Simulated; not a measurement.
How long does PBE0 take for Sn10H15?

Sn10H15 has 25 atoms, and is taken here as neutral and with spin multiplicity 2. A run at the PBE0-D4/def2-TZVP level (590 basis functions) needed 11 s, on one NVIDIA H100 GPU and 2 threads of an AMD EPYC 7R13 (Zen 3).

Neighbour distances: Sn–Sn 2.81 to 2.86 Å, Sn–H 1.73 to 1.74 Å. Single points, run with an electronic-structure code. Settings: def2-TZVP (590 functions); unrestricted; no search from other starts; density fitting; core potential. Each run used one NVIDIA H100 GPU and 2 threads of an AMD EPYC 7R13 (Zen 3).

Method        Energy (hartree)  Wall time  Notes
PBE-D4        −2152.17135       7.0 s      started from an earlier run
CAM-B3LYP-D4  −2152.02246       8.6 s      started from an earlier run
PBE0-D4       −2152.28499       11 s

No ratio to PBE-D4 is drawn for CAM-B3LYP-D4 or PBE0-D4, because of different settings or a start from an earlier run.

The PBE0-D4 run was launched with:
    dft run in.yaml --threads 2 --pin off --events-out ev --progress --plain --max-ram 22528MiB --backend cuda --devices 0, --max-vram 18GiB

Times are wall-clock times, each measured once on a shared host, where other jobs can slow it. Other jobs may have used the GPU too. The program was a development build of December 2026, and later builds may differ in speed. Results belong to these settings; their convergence is not shown here.
